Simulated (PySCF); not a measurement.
# CH8AsB at 2 levels of theory: results, times and hardware

CH8AsB (SMILES [BH3-][AsH2+]C) has 11 atoms, and is taken here as neutral and with spin multiplicity 1. An NMR calculation at the PBE0/pcseg-1 level (95 basis functions) needed 4.0 s in PySCF, on 1 thread of an Intel Xeon 6975P-C (Granite Rapids). Every run below took under ten seconds.

Neighbour distances include: C–As 1.95 Å, B–As 2.06 Å, As–H 1.49 Å, C–H 1.09 Å. NMR calculations, computed with PySCF 2.14.0 (with in-house routines). Settings: density fitting. Hardware for each run: 1 thread of an Intel Xeon 6975P-C (Granite Rapids).

| Method | Basis | Mean C shielding (ppm) | Mean H shielding (ppm) | HOMO–LUMO gap (eV) | Wall time | Notes |
| --- | --- | --- | --- | --- | --- | --- |
| KT2 | def2-SVP (100 functions) | 191.0 | 29.66 | 6.57 | 5.5 s |  |
| PBE0 | pcseg-1 (95 functions) | 191.9 | 29.81 | 9.33 | 4.0 s | continuum solvent, water |

No ratio is drawn from the two times, since the runs differ in settings.

Times are wall-clock times, each measured once on a shared host, where other jobs can slow it. The results hold for the settings shown, and need not be converged.
